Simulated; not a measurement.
# C2H11GeNSi at 11 levels of theory: results, times and hardware

C2H11GeNSi (SMILES C[SiH2][N](C)[GeH3]) has 16 atoms, and is taken here as neutral and with spin multiplicity 1. A run at the CCSD(T)/def2-SVP level (147 basis functions) needed 8.5 s, on 4 threads of an AMD EPYC 9R45 (Zen 5). Every run below took under ten seconds.

Neighbour distances include: Ge–N 1.84 Å, Si–N 1.72 Å, Si–C 1.87 Å, C–N 1.46 Å. Single points, computed with an electronic-structure code. Each run used 4 threads of an AMD EPYC 9R45 (Zen 5).

| Method | Basis | Energy (hartree) | Correlation energy (hartree) | HOMO–LUMO gap (eV) | Dipole (D) | Wall time | Notes |
| --- | --- | --- | --- | --- | --- | --- | --- |
| LDA | def2-TZVPP (337 functions) | −2498.58526 | – | 4.76 | – | 1.0 s |  |
| BLYP-D4 | def2-TZVPP (337 functions) | −2504.16098 | – | 4.98 | – | 1.4 s |  |
| B97M-V | def2-TZVPP (337 functions) | −2503.70101 | – | 5.53 | – | 5.5 s |  |
| r²SCAN-D4 | def2-TZVPP (337 functions) | −2504.04859 | – | 5.57 | 0.92 | 3.0 s | also forces |
| HSE06-D4 | def2-TZVPP (337 functions) | −2503.60698 | – | 6.32 | – | 2.8 s |  |
| PBE0-D4 | def2-TZVPP (337 functions) | −2503.62260 | – | 7.09 | – | 2.4 s |  |
| r²SCAN0-D4 | def2-TZVPP (337 functions) | −2504.01578 | – | 7.48 | – | 3.3 s |  |
| B2PLYP | def2-TZVPP (337 functions) | −2503.54892 | – | – | – | 4.4 s | 17 frozen orbitals |
| MP2 | def2-TZVPP (337 functions) | −2501.94250 | −0.96074 | – | – | 3.1 s | 17 frozen orbitals |
| RPA@PBE | def2-TZVPP (337 functions) | −2502.53504 | −1.63057 | – | – | 4.4 s | 17 frozen orbitals |
| CCSD(T) | def2-SVP (147 functions) | −2501.34660 | −0.88705 | – | – | 8.5 s | 17 frozen orbitals |

At the same numerical settings on the same kind of machine, B2PLYP/def2-TZVPP took about 4.4 times as long as LDA/def2-TZVPP, MP2/def2-TZVPP about 3.1 times and RPA@PBE/def2-TZVPP about 4.4 times. No ratio to LDA/def2-TZVPP is drawn for r²SCAN-D4/def2-TZVPP or CCSD(T)/def2-SVP, since the runs differ in settings.

The CCSD(T)/def2-SVP run was launched with `dft run in.yaml --threads 4 --pin off --events-out ev --progress --plain --max-ram 11315MiB`.

Each time is the wall time of a single run on a shared host, where other jobs can slow it. The program was a development build of December 2026, and later builds may differ in speed. Unless noted, its times include a search for a lower state from other starts. The results hold for the settings shown, and need not be converged.
